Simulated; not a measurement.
# SnGe17: results and run times by method

The system is a periodic cell of composition SnGe17. A run at the r²SCAN level (54 atoms, 2×2×2 k mesh) finished in 1.9 min, on 12 threads of an Intel Xeon Platinum 8375C (Ice Lake). Every run below took under five minutes.

Starting cell: 54 atoms, space group R3m, edges of 12.100 Å, angles of 60°, 23.20 Å³ per atom. Relaxation of the atoms, run with an electronic-structure code. Settings: plane waves to 420 eV with PAW; a 2×2×2 k mesh; no spin polarisation. PBEsol took 98 s on 12 threads of an Intel Xeon Platinum 8375C (Ice Lake). Result: no gap.

Cell: 54 atoms, space group R3m, edges of 12.100 Å, angles of 60°, 23.20 Å³ per atom. Single point with analysis of states, run with an electronic-structure code. Settings: plane waves to 500 eV with PAW; a 2×2×2 k mesh; no spin polarisation. r²SCAN took 1.9 min on 12 threads of an Intel Xeon Platinum 8375C (Ice Lake). Result: gap 0.10 eV.

The r²SCAN run was launched with `dft run input.yaml --threads 12 --pin off --max-ram 24576MiB --backend cpu --events-out ev --progress --plain --runs-dir out`.

Each time is the wall time of a single run on a shared host, where other jobs can slow it. The program was a development build of December 2026, and later builds may differ in speed. Gaps are read on the k mesh, which can miss the band edges. Results belong to these settings; their convergence is not shown here.
